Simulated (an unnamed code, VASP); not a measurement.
# LiNbO3: results and run times by method

The system is a crystal of composition LiNbO3. A run at the HSE06 level (5 atoms, 4×4×4 k mesh) needed 12 s in the unnamed code, on one NVIDIA H100 GPU and 2 threads of an AMD EPYC 7R13 (Zen 3).

Cell: 5 atoms, space group Pm-3m, edges of 3.933 Å, angles of 90°, 12.17 Å³ per atom. Single points with forces, stress and bands on a path, computed with the unnamed code. Settings: no spin polarisation.

| Method | Basis | k mesh | Gap (eV) | Pressure (GPa) | Wall time | Hardware |
| --- | --- | --- | --- | --- | --- | --- |
| PBE | PAW, 420 eV | 6×6×6 | 1.74 | 3.3 | 1.6 s | 2 threads, AMD EPYC 7R13 (Zen 3) |
| r²SCAN | PAW, 500 eV | 6×6×6 | 2.13 | 0.0 | 2.2 s | 2 threads, AMD EPYC 7R13 (Zen 3) |
| HSE06 | PAW, 420 eV | 4×4×4 | 3.00 | −2.9 | 12 s | 1 × NVIDIA H100 + 2 threads, AMD EPYC 7R13 (Zen 3) |
| PBE0 | PAW, 420 eV | 4×4×4 | 3.74 | −2.9 | 38 s | 1 × NVIDIA H100 + 2 threads, AMD EPYC 7R13 (Zen 3) |

No ratio to PBE is drawn for r²SCAN, HSE06 or PBE0, since the runs differ in hardware or settings.

Starting cell: 5 atoms, space group Pm-3m, edges of 3.956 Å, angles of 90°, 12.38 Å³ per atom. Relaxations of cell and atoms, run with VASP 6.6.1. Settings: plane waves to 600 eV with PAW (Li_sv, Nb_sv, O); a 6×6×6 k mesh; no spin polarisation. Each run used 1 MPI rank on an AMD EPYC 9R45 (Zen 5).

| Method | Relaxed volume (Å³/atom) | Gap (eV) |
| --- | --- | --- |
| LDA | 11.85 | 1.67 |
| r²SCAN | 12.14 | 2.11 |

The cell relaxes to 12.14 Å³ per atom with r²SCAN, against 11.85 with LDA.

Each step of the r²SCAN (VASP) run was launched with `mpirun -np 1 vasp_std > vasp.out`.

Each time is the wall time of a single run on a shared host, where other jobs can slow it. Other jobs may have used the GPU too. The times of the unnamed code are those of a development build of December 2026. Gaps are read on the k mesh, which can miss the band edges. Results belong to these settings; their convergence is not shown here.
